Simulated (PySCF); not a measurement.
# How long does PBE0 take for C5H3F5O?

C5H3F5O (SMILES FC1=CC(F)(C(F)(F)F)OC1) has 14 atoms, and is taken here as neutral and with spin multiplicity 1. An NMR calculation at the PBE0/pcSseg-1 level (202 basis functions) needed 29 s in PySCF, on 1 thread of an Arm Neoverse V2. Every run below took under five minutes.

Neighbour distances: C–F 1.31 to 1.37 Å, C–O 1.38 to 1.41 Å, C–C 1.33 to 1.54 Å, C–H 1.09 to 1.10 Å. NMR calculations, run with PySCF 2.14.0 (with in-house routines). Settings: density fitting.

| Method | Basis | Mean C shielding (ppm) | Mean H shielding (ppm) | HOMO–LUMO gap (eV) | Wall time | Hardware | Notes |
| --- | --- | --- | --- | --- | --- | --- | --- |
| PBE | pcSseg-2 (438 functions) | 54.5 | 26.24 | 5.48 | 77 s | 2 threads, AMD EPYC 7B13 (Zen 3) |  |
| PBE0 | pcSseg-1 (202 functions) | 65.0 | 26.08 | 7.83 | 29 s | 1 thread, Arm Neoverse V2 | continuum solvent, tetrahydrofuran |

No ratio is drawn from the two times, since the runs differ in hardware and settings.

Each time is the wall time of a single run on a shared host, where other jobs can slow it. The results hold for the settings shown, and need not be converged.
